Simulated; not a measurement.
# How long does CCSD(T) take for C3H2N?

C3H2N has 6 atoms, and is taken here with a charge of −1 and with spin multiplicity 1. A run at the CCSD(T)/def2-TZVPPD level (182 basis functions) took 53 s, on 2 threads of an Arm Neoverse V1.

Neighbour distances: C–N 1.27 to 1.73 Å, C–C 1.36 to 1.48 Å, C–H 1.09 to 1.12 Å. Single points, computed with an electronic-structure code. Settings: def2-TZVPPD (182 functions). Each run used 2 threads of an Arm Neoverse V1.

| Method | Energy (hartree) | Correlation energy (hartree) | HOMO–LUMO gap (eV) | Wall time | Notes |
| --- | --- | --- | --- | --- | --- |
| PBE-D4 | −169.96465 | – | – | 2.0 s |  |
| r²SCAN-D4 | −170.06310 | – | – | 4.5 s |  |
| B3LYP-D4 | −170.17637 | – | – | 2.6 s |  |
| PBE0-D4 | −169.96083 | – | 4.05 | 2.4 s |  |
| ωB97M-V | −170.10822 | – | – | 8.5 s |  |
| CCSD(T) | −169.80882 | −0.73339 | – | 53 s | 4 frozen orbitals |

On like hardware and at like settings, r²SCAN-D4 took about 2.2 times as long as PBE-D4, ωB97M-V about 4.3 times and CCSD(T) about 26 times.

The CCSD(T) run was launched with `dft run in.yaml --threads 2 --pin off --events-out ev --progress --plain --max-ram 4352MiB`.

Times are wall-clock times, each measured once on a shared host, where other jobs can slow it. The program was a development build of December 2026, and later builds may differ in speed. Unless noted, its times include a search for a lower state from other starts. Results belong to these settings; their convergence is not shown here.
